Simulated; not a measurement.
# Timings for SiN2H4Se: HF and r²SCAN

SiN2H4Se (SMILES N=[Si]=N.[SeH2]) has 8 atoms, and is taken here as neutral and with spin multiplicity 1. A run at the r²SCAN-D4/def2-SVP level (98 basis functions) finished in 3.3 s, on 2 threads of an Intel Xeon at 2.5 GHz (Skylake/Cascade Lake).

Neighbour distances: Si–N 1.60 to 1.61 Å, Se–H 1.43 to 1.47 Å, N–H 1.01 Å. No bond of normal length joins SiN2H2 and H2Se, which come within 1.75 Å. Single points, computed with an electronic-structure code. Each one ran with 2 threads of an Intel Xeon at 2.5 GHz (Skylake/Cascade Lake).

| Method | Basis | Energy (hartree) | HOMO–LUMO gap (eV) | Wall time | Notes |
| --- | --- | --- | --- | --- | --- |
| r²SCAN-D4 | def2-SVP (98 functions) | −2802.31075 | 2.27 | 3.3 s | no search from other starts |
| HF | STO-3G (41 functions) | −2768.74035 | – | 0.64 s |  |

No cost ratio is given, since the runs differ in settings.

The r²SCAN-D4/def2-SVP run was launched with `dft run input.yaml --threads 2 --pin off --max-ram 4350MiB --events-out events.jsonl --progress --plain --runs-dir runs`.

Each time is the wall time of a single run on a shared host, where other jobs can slow it. The times of the program are those of a development build of December 2026. Unless noted, its times include a search for a lower state from other starts. The results hold for the settings shown, and need not be converged.
